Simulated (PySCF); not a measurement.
# What PBE and PBE0 cost for C5H9F3PSi

C5H9F3PSi has 19 atoms, and is taken here with a charge of +1 and with spin multiplicity 1. An NMR calculation at the PBE0/pcSseg-1 level (229 basis functions) finished in 47 s in PySCF, on 1 thread of an Arm Neoverse V2. Every run below took under a minute.

Neighbour distances include: C–P 1.79 to 1.96 Å, Si–C 1.94 Å, C–F 1.28 to 1.33 Å, C–C 1.35 to 1.47 Å. NMR calculations, computed with PySCF 2.14.0 (with in-house routines). Settings: pcSseg-1 (229 functions); density fitting. Hardware for each run: 1 thread of an Arm Neoverse V2.
- PBE: 58 s; mean C shielding 62.4 ppm, mean H shielding 26.81 ppm, HOMO–LUMO gap 2.41 eV
- PBE0 (continuum solvent, dimethylsulfoxide): 47 s; mean C shielding 63.9 ppm, mean H shielding 26.73 ppm, HOMO–LUMO gap 4.61 eV

No cost ratio is given, since the runs differ in settings.

Each time is the wall time of a single run on a host shared with other jobs, which makes it rough. The results hold for the settings shown, and need not be converged.
